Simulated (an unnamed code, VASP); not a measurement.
# Pb2SnSe3: results and run times by method

The system is a crystal of composition Pb2SnSe3. A relaxation of cell and atoms at the r²SCAN+rVV10 level (6 atoms, 6×6×6 k mesh) took 2.0 min in the unnamed code, on 2 threads of an Intel Xeon Platinum 8488C (Sapphire Rapids).

Starting cell: 6 atoms, space group Immm, edges of 7.412 Å, angles of 146.5°, 131.8° and 60°, 27.68 Å³ per atom. Relaxation of cell and atoms, computed with the unnamed code. Further output: fields on a grid. Settings: plane waves to 500 eV with PAW; a 6×6×6 k mesh; no spin polarisation. r²SCAN+rVV10 took 2.0 min on 2 threads of an Intel Xeon Platinum 8488C (Sapphire Rapids). Result: relaxed volume 28.26 Å³/atom, gap 0.09 eV.

The cell is the same as at the start above. Single point with forces and stress, run with VASP 6.6.1. Settings: plane waves to 520 eV with PAW (Pb_d, Se, Sn_d); a 6×6×6 k mesh; no spin polarisation; PBEsol. Result: gap 0.18 eV, pressure 0.0 GPa.

The r²SCAN+rVV10 run was launched with `dft run input.yaml --threads 2 --pin off --max-ram 2211MiB --backend cpu --events-out ev --progress --plain --runs-dir out`.

Each time is the wall time of a single run on a shared host, where other jobs can slow it. The times of the unnamed code are those of a development build of December 2026. Gaps are read on the k mesh, which can miss the band edges. The results hold for the settings shown, and need not be converged.
